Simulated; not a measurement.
# The cost of calculations on C2H5Te

C2H5Te has 8 atoms, and is taken here with a charge of +1 and with spin multiplicity 1. A run at the CCSD(T)/def2-TZVPP level (182 basis functions) finished in 74 s, on 2 threads of an Arm Neoverse V1.

Neighbour distances: C–C 1.20 Å, Te–H 1.66 to 1.68 Å, C–H 1.07 Å. No bond of normal length joins C2H2 and H3Te, which come within 3.10 Å. Single points, computed with an electronic-structure code. Settings: def2-TZVPP (182 functions); core potential. Each one ran with 2 threads of an Arm Neoverse V1.

| Method | Energy (hartree) | Correlation energy (hartree) | HOMO–LUMO gap (eV) | Wall time | Notes |
| --- | --- | --- | --- | --- | --- |
| PBE-D4 | −346.76097 | – | – | 1.8 s |  |
| r²SCAN-D4 | −346.92701 | – | – | 4.0 s |  |
| B3LYP-D4 | −346.98052 | – | – | 2.6 s |  |
| PBE0-D4 | −346.78365 | – | 6.36 | 2.9 s |  |
| ωB97M-V | −346.79631 | – | – | 8.5 s |  |
| CCSD(T) | −346.12403 | −0.82271 | – | 74 s | 6 frozen orbitals |

At the same numerical settings on the same kind of machine, r²SCAN-D4 took about 2.3 times as long as PBE-D4, ωB97M-V about 4.9 times and CCSD(T) about 42 times.

The CCSD(T) run was launched with `dft run in.yaml --threads 2 --pin off --events-out ev --progress --plain --max-ram 4352MiB`.

Each time is the wall time of a single run on a shared host, where other jobs can slow it. The times of the program are those of a development build of December 2026. Unless noted, its times include a search for a lower state from other starts. The results hold for the settings shown, and need not be converged.
